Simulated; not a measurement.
Timings for GeSiH5O2F: LDA, CCSD(T) and more

GeSiH5O2F (SMILES [OH][Ge]([OH])([F])[SiH3]) has 10 atoms, and is taken here as neutral and with spin multiplicity 1. A run at the CCSD(T)/def2-TZVPP level (253 basis functions) needed 4.4 min, on 4 threads of an Arm Neoverse V2. Every run below took under five minutes.

Neighbour distances include: Ge–Si 2.38 Å, Ge–F 1.75 Å, Ge–O 1.76 to 1.77 Å, Si–H 1.48 Å. Single points, run with an electronic-structure code. Hardware for each run: 4 threads of an Arm Neoverse V2.

Method      Basis                       Energy (hartree)  Correlation energy (hartree)  HOMO–LUMO gap (eV)  Dipole (D)  Wall time  Notes
LDA         def2-TZVPP (253 functions)  −2613.96947       –                             6.03                –           1.2 s
BLYP-D4     def2-TZVPP (253 functions)  −2620.05694       –                             6.03                –           2.0 s
B97M-V      def2-TZVPP (253 functions)  −2619.47721       –                             6.74                –           9.0 s
r²SCAN-D4   def2-TZVPP (253 functions)  −2619.87727       –                             6.79                1.26        4.6 s      also forces
HSE06-D4    def2-TZVPP (253 functions)  −2619.37062       –                             7.69                –           3.5 s
PBE0-D4     def2-TZVPP (253 functions)  −2619.38780       –                             8.46                –           3.3 s
r²SCAN0-D4  def2-TZVPP (253 functions)  −2619.81653       –                             8.86                –           5.5 s
B2PLYP      def2-TZVPP (253 functions)  −2619.38825       –                             –                   –           6.0 s      17 frozen orbitals
MP2         def2-QZVPP (480 functions)  −2618.12134       −1.44636                      –                   –           22 s       17 frozen orbitals
RPA@PBE     def2-TZVPP (253 functions)  −2618.25709       −1.73370                      –                   –           6.5 s      17 frozen orbitals
CCSD(T)     def2-TZVPP (253 functions)  −2617.78161       −1.17005                      –                   –           4.4 min    17 frozen orbitals

On like hardware and at like settings, B2PLYP/def2-TZVPP took about 4.8 times as long as LDA/def2-TZVPP, RPA@PBE/def2-TZVPP about 5.2 times and CCSD(T)/def2-TZVPP about 210 times. No ratio to LDA/def2-TZVPP is drawn for r²SCAN-D4/def2-TZVPP or MP2/def2-QZVPP, since the runs differ in settings.

The CCSD(T)/def2-TZVPP run was launched with:
    dft run in.yaml --threads 4 --pin off --events-out ev --progress --plain --max-ram 10444MiB

Each time is the wall time of a single run on a host shared with other jobs, which makes it rough. The program was a development build of December 2026, and later builds may differ in speed. Unless noted, its times include a search for a lower state from other starts. The results hold for the settings shown, and need not be converged.
